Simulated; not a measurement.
What HF and r²SCAN cost for CH3GaOSi

CH3GaOSi has 7 atoms, and is taken here as neutral and with spin multiplicity 1. A run at the r²SCAN-D4/def2-SVP level (93 basis functions) took 1.4 s, on 2 threads of an Arm Neoverse V1. Every run below took under ten seconds.

Neighbour distances: Ga–O 1.84 Å, Si–O 1.60 Å, Si–C 1.71 Å, C–H 1.09 Å. No bond of normal length joins CHGaOSi, H and H, which come within 0.80 Å. Single points, computed with an electronic-structure code. Each run used 2 threads of an Arm Neoverse V1.

Method     Basis                    Energy (hartree)  Wall time  Notes
r²SCAN-D4  def2-SVP (93 functions)  −2328.83984       1.4 s      no search from other starts
HF         STO-3G (40 functions)    −2299.15508       1.2 s

No cost ratio is given, since the runs differ in settings.

The r²SCAN-D4/def2-SVP run was launched with:
    dft run input.yaml --threads 2 --pin off --max-ram 4350MiB --events-out events.jsonl --progress --plain --runs-dir runs

Times are wall-clock times, each measured once on a host shared with other jobs, which makes it rough. The program was a development build of December 2026, and later builds may differ in speed. Unless noted, its times include a search for a lower state from other starts. Results belong to these settings; their convergence is not shown here.
